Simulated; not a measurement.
Timings for ZnIn2: PBE and r²SCAN

The system is a crystal of composition ZnIn2. A run at the r²SCAN level (3 atoms, 12×12×6 k mesh) finished in 21 s, on 1 thread of an Arm Neoverse V2. Every run below took under five minutes.

Starting cell: 3 atoms, space group P-3m1, edges of 3.559, 3.559 and 6.710 Å, angles of 90°, 90° and 120°, 24.54 Å³ per atom. Relaxation of cell and atoms, run with an electronic-structure code. Further output: fields on a grid. Settings: plane waves to 420 eV with PAW; a 12×12×6 k mesh; no spin polarisation. PBE took 1.7 min on 1 thread of an Arm Neoverse V2. Result: relaxed volume 23.93 Å³/atom, no gap.

Another cell: 3 atoms, space group P-3m1, edges of 3.572, 3.572 and 6.497 Å, angles of 90°, 90° and 120°, 23.93 Å³ per atom. Single point with forces and stress, run with an electronic-structure code. Settings: plane waves to 500 eV with PAW; a 12×12×6 k mesh; no spin polarisation. r²SCAN took 21 s on 1 thread of an Arm Neoverse V2. Result: no gap, pressure −2.2 GPa, largest force 0.034 eV/Å.

The r²SCAN run was launched with:
    dft run input.yaml --threads 1 --pin off --max-ram 2560MiB --backend cpu --events-out ev --progress --plain --runs-dir out

Times are wall-clock times, each measured once on a host shared with other jobs, which makes it rough. The program was a development build of December 2026, and later builds may differ in speed. Results belong to these settings; their convergence is not shown here.
